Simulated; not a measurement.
What HF and r²SCAN cost for CH4ClLiSi

CH4ClLiSi has 8 atoms, and is taken here as neutral and with spin multiplicity 1. A run at the r²SCAN-D4/def2-SVP level (79 basis functions) took 1.4 s, on 1 thread of an Intel Xeon 6975P-C (Granite Rapids).

Neighbour distances include: Si–C 1.77 Å, Li–Cl 1.99 Å, Li–C 2.20 Å, Si–H 1.46 Å. Single points, computed with an electronic-structure code. Each run used 1 thread of an Intel Xeon 6975P-C (Granite Rapids).

Method     Basis                    Energy (hartree)  Wall time  Notes
r²SCAN-D4  def2-SVP (79 functions)  −797.38709        1.4 s      no search from other starts
HF         STO-3G (32 functions)    −787.28652        0.20 s

No cost ratio is given, since the runs differ in settings.

The r²SCAN-D4/def2-SVP run was launched with:
    dft run input.yaml --threads 1 --pin off --max-ram 2610MiB --events-out events.jsonl --progress --plain --runs-dir runs

Each time is the wall time of a single run on a host shared with other jobs, which makes it rough. The program was a development build of December 2026, and later builds may differ in speed. Unless noted, its times include a search for a lower state from other starts. The results hold for the settings shown, and need not be converged.
